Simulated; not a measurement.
# What r²SCAN and CCSD(T) cost for AlSbH5Te

AlSbH5Te (SMILES [AlH3-][Te+]=[SbH2]) has 8 atoms, and is taken here as neutral and with spin multiplicity 2. A run at the CCSD(T)/def2-SVP level (95 basis functions) finished in 42 s, on 2 threads of an Arm Neoverse V1. Every run below took under a minute.

Neighbour distances: Sb–Te 2.79 Å, Al–Te 2.70 Å, Sb–H 1.72 Å, Al–H 1.59 to 1.65 Å. Single points, run with an electronic-structure code. Settings: unrestricted; core potential. Hardware for each run: 2 threads of an Arm Neoverse V1.
- MP2 (def2-TZVPP, 212 functions; 13 frozen orbitals): 16 s; energy −751.98710 hartree, correlation energy −0.90105 hartree
- CCSD(T) (def2-SVP, 95 functions; 13 frozen orbitals): 42 s; energy −751.35011 hartree, correlation energy −0.37047 hartree

No cost ratio is given, since the runs differ in settings.

Another geometry was used too. Neighbour distances: Sb–Te 2.72 Å, Al–Te 2.67 Å, Sb–H 1.70 to 1.71 Å, Al–H 1.55 to 1.60 Å. Single point, run with an electronic-structure code. Settings: def2-SVP (95 functions); unrestricted; no search from other starts; core potential. r²SCAN-D4 took 4.2 s on 2 threads of an Arm Neoverse V1. Result: energy −753.76291 hartree.

The CCSD(T)/def2-SVP run was launched with `dft run input.yaml --threads 2 --pin off --max-ram 4350MiB --events-out events.jsonl --progress --plain --runs-dir runs`.

Times are wall-clock times, each measured once on a shared host, where other jobs can slow it. The times of the program are those of a development build of December 2026. Unless noted, its times include a search for a lower state from other starts. Results belong to these settings; their convergence is not shown here.
